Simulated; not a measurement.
# What PBE and CCSD(T) cost for ZnNH4Cl

ZnNH4Cl has 7 atoms, and is taken here as neutral and with spin multiplicity 1. A run at the CCSD(T)/def2-TZVPP level (193 basis functions) finished in 30 s, on 4 threads of an Arm Neoverse V2. Every run below took under a minute.

Neighbour distances: Zn–Cl 2.17 Å, Zn–N 2.18 Å, Zn–H 1.55 Å, N–H 1.01 Å. The geometry need not be a minimum. Single points, run with an electronic-structure code. Each run used 4 threads of an Arm Neoverse V2.

| Method | Basis | Energy (hartree) | Correlation energy (hartree) | HOMO–LUMO gap (eV) | Wall time | Notes |
| --- | --- | --- | --- | --- | --- | --- |
| LDA | def2-TZVPP (193 functions) | −2291.99816 | – | – | 0.75 s |  |
| PBE-D4 | def2-TZVPP (193 functions) | −2296.33472 | – | – | 1.2 s |  |
| B97M-V | def2-TZVPP (193 functions) | −2296.37933 | – | – | 4.6 s |  |
| r²SCAN-D4 | def2-TZVPP (193 functions) | −2296.78796 | – | – | 2.3 s |  |
| HF | STO-3G (36 functions) | −2267.86307 | – | – | 0.65 s |  |
| B3LYP-D4 | def2-TZVPP (193 functions) | −2296.94052 | – | – | 1.4 s |  |
| PBE0-D4 | def2-TZVPP (193 functions) | −2296.39782 | – | 7.32 | 1.5 s |  |
| ωB97M-V | def2-TZVPP (193 functions) | −2296.71049 | – | – | 4.7 s |  |
| PBE-QIDH | def2-TZVPP (193 functions) | −2296.06071 | – | – | 2.7 s | 15 frozen orbitals |
| MP2 | def2-QZVPP (347 functions) | −2295.25819 | −1.00995 | – | 7.5 s | 15 frozen orbitals |
| RPA@PBE | def2-TZVPP (193 functions) | −2295.48096 | −1.35222 | – | 2.2 s | 15 frozen orbitals |
| CCSD(T) | def2-TZVPP (193 functions) | −2295.14331 | −0.95289 | – | 30 s | 15 frozen orbitals |

On like hardware and at like settings, PBE-QIDH/def2-TZVPP took about 2.3 times as long as PBE-D4/def2-TZVPP, RPA@PBE/def2-TZVPP about 1.9 times and CCSD(T)/def2-TZVPP about 25 times. No ratio to PBE-D4/def2-TZVPP is drawn for MP2/def2-QZVPP, since the runs differ in settings.

The CCSD(T)/def2-TZVPP run was launched with `dft run in.yaml --threads 4 --pin off --events-out ev --progress --plain --max-ram 9574MiB`.

Each time is the wall time of a single run on a host shared with other jobs, which makes it rough. The program was a development build of December 2026, and later builds may differ in speed. Unless noted, its times include a search for a lower state from other starts. Results belong to these settings; their convergence is not shown here.
